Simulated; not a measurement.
# CuNH3Br at 12 levels of theory: results, times and hardware

CuNH3Br (SMILES [NH3+][Cu-][Br]) has 6 atoms, and is taken here as neutral and with spin multiplicity 1. A run at the CCSD(T)/def2-TZVPP level (185 basis functions) took 46 s, on 4 threads of an Arm Neoverse V2.

Neighbour distances: Cu–Br 2.21 Å, Cu–N 1.95 Å, N–H 1.01 Å. Single points, computed with an electronic-structure code. Each run used 4 threads of an Arm Neoverse V2.

| Method | Basis | Energy (hartree) | Correlation energy (hartree) | HOMO–LUMO gap (eV) | Dipole (D) | Wall time | Notes |
| --- | --- | --- | --- | --- | --- | --- | --- |
| BLYP-D4 | def2-TZVPP (185 functions) | −4271.47624 | – | 3.23 | – | 1.4 s |  |
| revPBE-D4 | def2-TZVPP (185 functions) | −4271.03768 | – | 3.34 | – | 1.2 s |  |
| B97M-V | def2-TZVPP (185 functions) | −4270.55415 | – | 3.80 | – | 5.5 s |  |
| r²SCAN-D4 | def2-TZVPP (185 functions) | −4271.30986 | – | 4.12 | 8.84 | 3.0 s | also forces |
| HF | STO-3G (44 functions) | −4220.41277 | – | – | 6.92 | 0.45 s | no search from other starts; also forces |
| CAM-B3LYP-D4 | def2-TZVPP (185 functions) | −4271.57717 | – | 7.58 | – | 2.2 s |  |
| HSE06-D4 | def2-TZVPP (185 functions) | −4270.75954 | – | 4.75 | – | 2.0 s |  |
| PBE0-D4 | def2-TZVPP (185 functions) | −4270.76135 | – | 5.51 | – | 1.9 s |  |
| B2PLYP | def2-TZVPP (185 functions) | −4270.66248 | – | – | – | 3.2 s | 19 frozen orbitals |
| MP2 | def2-QZVPP (336 functions) | −4269.16206 | −1.40068 | – | – | 8.5 s | 19 frozen orbitals |
| RPA@PBE | def2-TZVPP (185 functions) | −4269.01624 | −1.41615 | – | – | 4.1 s | 19 frozen orbitals |
| CCSD(T) | def2-TZVPP (185 functions) | −4268.68271 | −1.01400 | – | – | 46 s | 19 frozen orbitals |

On like hardware and at like settings, B2PLYP/def2-TZVPP took about 2.3 times as long as BLYP-D4/def2-TZVPP, RPA@PBE/def2-TZVPP about 2.9 times and CCSD(T)/def2-TZVPP about 33 times. No ratio to BLYP-D4/def2-TZVPP is drawn for r²SCAN-D4/def2-TZVPP or MP2/def2-QZVPP, since the runs differ in settings.

The CCSD(T)/def2-TZVPP run was launched with `dft run in.yaml --threads 4 --pin off --events-out ev --progress --plain --max-ram 10444MiB`.

Times are wall-clock times, each measured once on a shared host, where other jobs can slow it. The program was a development build of December 2026, and later builds may differ in speed. Unless noted, its times include a search for a lower state from other starts. The results hold for the settings shown, and need not be converged.
